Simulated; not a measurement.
CH3NSi: results and run times by method

CH3NSi has 6 atoms, and is taken here with a charge of +1 and with spin multiplicity 2. A run at the r²SCAN-D4/def2-SVP level (61 basis functions) needed 5.1 s, on 1 thread of an AMD EPYC (Zen 3). Every run below took under ten seconds.

Neighbour distances: C–N 1.14 Å, Si–H 1.47 to 1.48 Å, C–H 1.06 Å. No bond of normal length joins CHN and SiH2, which come within 1.81 Å. Single points, computed with an electronic-structure code. Settings: unrestricted. Hardware for each run: 1 thread of an AMD EPYC (Zen 3).

Method     Basis                    Energy (hartree)  Wall time  Notes
r²SCAN-D4  def2-SVP (61 functions)  −383.46371        5.1 s      no search from other starts
HF         STO-3G (22 functions)    −378.15140        0.67 s

No ratio is drawn from the two times, since the runs differ in settings.

The r²SCAN-D4/def2-SVP run was launched with:
    dft run input.yaml --threads 1 --pin off --max-ram 2610MiB --events-out events.jsonl --progress --plain --runs-dir runs

Each time is the wall time of a single run on a host shared with other jobs, which makes it rough. The times of the program are those of a development build of December 2026. Unless noted, its times include a search for a lower state from other starts. The results hold for the settings shown, and need not be converged.
